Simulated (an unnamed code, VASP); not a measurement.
# What PBE and r²SCAN cost for SrTe2

The system is a crystal of composition SrTe2. A run at the r²SCAN level (3 atoms, 8×8×8 k mesh) finished in 3.8 min in VASP, with 1 MPI rank on an AMD EPYC (Zen 3).

Starting cell: 3 atoms, space group Fm-3m, edges of 5.145 Å, angles of 60°, 32.10 Å³ per atom. Relaxation of cell and atoms, run with the unnamed code. Settings: plane waves to 420 eV with PAW; a 4×4×4 k mesh; no spin polarisation; PBE. Result: relaxed volume 39.11 Å³/atom, no gap.

Another cell: 3 atoms, space group Fm-3m, edges of 5.099 Å, angles of 60°, 31.24 Å³ per atom. Single point with fields on a grid, computed with VASP 6.6.1. Settings: plane waves to 550 eV with PAW (Sr_sv, Te); an 8×8×8 k mesh; no spin polarisation. r²SCAN took 3.8 min with 1 MPI rank on an AMD EPYC (Zen 3). Result: no gap, pressure 10.7 GPa.

The time of r²SCAN includes a first step with PBE, which took 55 s.

Each step of the r²SCAN run was launched with `mpirun -np 1 vasp_std > vasp.out`.

Each time is the wall time of a single run on a shared host, where other jobs can slow it. The results hold for the settings shown, and need not be converged.
